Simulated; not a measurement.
# Mn9Sb8: results and run times by method

The system is a supercell of composition Mn9Sb8. A relaxation of the atoms at the r²SCAN level (17 atoms, 6×6×8 k mesh) took 8.2 min, on 8 threads of an Intel Xeon 6975P-C (Granite Rapids).

Starting cell: 17 atoms, edges of 8.378, 8.378 and 5.690 Å, angles of 90°, 90° and 120°, 20.35 Å³ per atom. Relaxations of the atoms, computed with an electronic-structure code. Further output: populations. Settings: a 6×6×8 k mesh; spin-polarised.

| Method | Basis | Gap (eV) | Net moment (μB) | Wall time | Hardware | Notes |
| --- | --- | --- | --- | --- | --- | --- |
| LDA | PAW, 420 eV | none | 25.98 | 8.6 min | 4 threads, Intel Xeon Platinum 8375C (Ice Lake) |  |
| PBE+U | PAW, 420 eV | none | 28.98 | 13 min | 4 threads, Intel Xeon Platinum 8259CL (Cascade Lake) | U = 4 eV on Mn; also fields on a grid |
| r²SCAN | PAW, 500 eV | none | 25.86 | 8.2 min | 8 threads, Intel Xeon 6975P-C (Granite Rapids) | also fields on a grid |

No ratio to PBE+U is drawn for r²SCAN, since the runs differ in hardware and settings.

The r²SCAN run was launched with `dft run input.yaml --threads 8 --pin off --max-ram 16384MiB --backend cpu --events-out ev --progress --plain --runs-dir out`.

Times are wall-clock times, each measured once on a shared host, where other jobs can slow it. The program was a development build of December 2026, and later builds may differ in speed. With spin, its times can include a search for a lower state. Some runs may not have reached the lowest state. The results hold for the settings shown, and need not be converged.
